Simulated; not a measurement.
Zn7Te8 at 2 levels of theory: results, times and hardware

The system is a supercell of composition Zn7Te8 with a charge of −2 per cell. A relaxation of the atoms at the r²SCAN level (15 atoms, 2×2×2 k mesh) took 22 s, on 8 threads of an Arm Neoverse V1. Every run below took under a minute.

Starting cell: 15 atoms, edges of 8.647 Å, angles of 60°, 30.48 Å³ per atom. Relaxation of the atoms, computed with an electronic-structure code. Settings: plane waves to 500 eV with PAW; a 2×2×2 k mesh; no spin polarisation. r²SCAN took 22 s on 8 threads of an Arm Neoverse V1. Result: gap 1.65 eV.

Another structure of this composition, at the start: 15 atoms, edges of 8.478 Å, angles of 60°, 28.73 Å³ per atom. Relaxation of the atoms, run with an electronic-structure code. Settings: plane waves to 420 eV with PAW; a 2×2×2 k mesh; no spin polarisation. LDA took 12 s on 4 threads of an Arm Neoverse V2. Result: gap 1.15 eV.

The r²SCAN run was launched with:
    dft run input.yaml --threads 8 --pin off --max-ram 20480MiB --backend cpu --events-out ev --progress --plain --runs-dir out

Times are wall-clock times, each measured once on a host shared with other jobs, which makes it rough. The times of the program are those of a development build of December 2026. Gaps lie between the cell's highest filled and lowest empty level on the k mesh. The results hold for the settings shown, and need not be converged.
